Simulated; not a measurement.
How long does PBE0 take for InAlSnNH3?

InAlSnNH3 has 7 atoms, and is taken here as neutral and with spin multiplicity 3, which need not be its ground state. A run at the PBE0/def2-TZVPD level (219 basis functions) took 23 s, on 1 thread of an Intel Xeon 6975P-C (Granite Rapids). Every run below took under a minute.

Neighbour distances include: In–Sn 3.34 Å, Sn–N 2.05 Å, In–N 2.22 Å, Al–N 1.79 Å. Single point, computed with an electronic-structure code. Settings: def2-TZVPD (219 functions); unrestricted; core potential. PBE0 took 23 s on 1 thread of an Intel Xeon 6975P-C (Granite Rapids). Result: energy −703.24373 hartree.

Another geometry was used too. Neighbour distances include: In–Sn 3.42 Å, Sn–N 1.99 Å, In–N 2.36 Å, Al–N 1.78 Å. Single point, computed with an electronic-structure code. Settings: def2-SVP (99 functions); unrestricted; no search from other starts; core potential. r²SCAN-D4 took 4.5 s on 1 thread of an Intel Xeon 6975P-C (Granite Rapids). Result: energy −703.34189 hartree.

The PBE0/def2-TZVPD run was launched with:
    dft run input.yaml --threads 1 --pin off --max-ram 2610MiB --events-out events.jsonl --progress --plain --runs-dir runs

Times are wall-clock times, each measured once on a host shared with other jobs, which makes it rough. The times of the program are those of a development build of December 2026. Unless noted, its times include a search for a lower state from other starts. The results hold for the settings shown, and need not be converged.
